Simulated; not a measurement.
# Timings for YTi35O71: PBE and r²SCAN

The system is a supercell of composition YTi35O71 with a charge of −1 per cell. A run at the r²SCAN level (107 atoms, 1×1×1 k mesh) needed 12 s, on one NVIDIA H100 GPU and 4 threads of an AMD EPYC 7R13 (Zen 3). Every run below took under a minute.

Cell: 107 atoms, edges of 11.396, 11.396 and 11.091 Å, angles of 110°, 110° and 90°, 11.78 Å³ per atom. Single points with forces, run with an electronic-structure code. Settings: a 1×1×1 k mesh; no spin polarisation. Hardware for each run: one NVIDIA H100 GPU and 4 threads of an AMD EPYC 7R13 (Zen 3).
- PBE (plane waves to 420 eV with PAW (an earlier set); started from an earlier run): 4.5 s; gap 0.29 eV, largest force 0.021 eV/Å
- r²SCAN (plane waves to 500 eV with PAW (an earlier set)): 12 s; gap 0.29 eV, largest force 0.188 eV/Å

No cost ratio is given, since the runs differ in settings.

Each time is the wall time of a single run on a shared host, where other jobs can slow it. Other jobs may have used the GPU too. The program was a development build of December 2026, and later builds may differ in speed. Gaps lie between the cell's highest filled and lowest empty level on the k mesh. The results hold for the settings shown, and need not be converged.
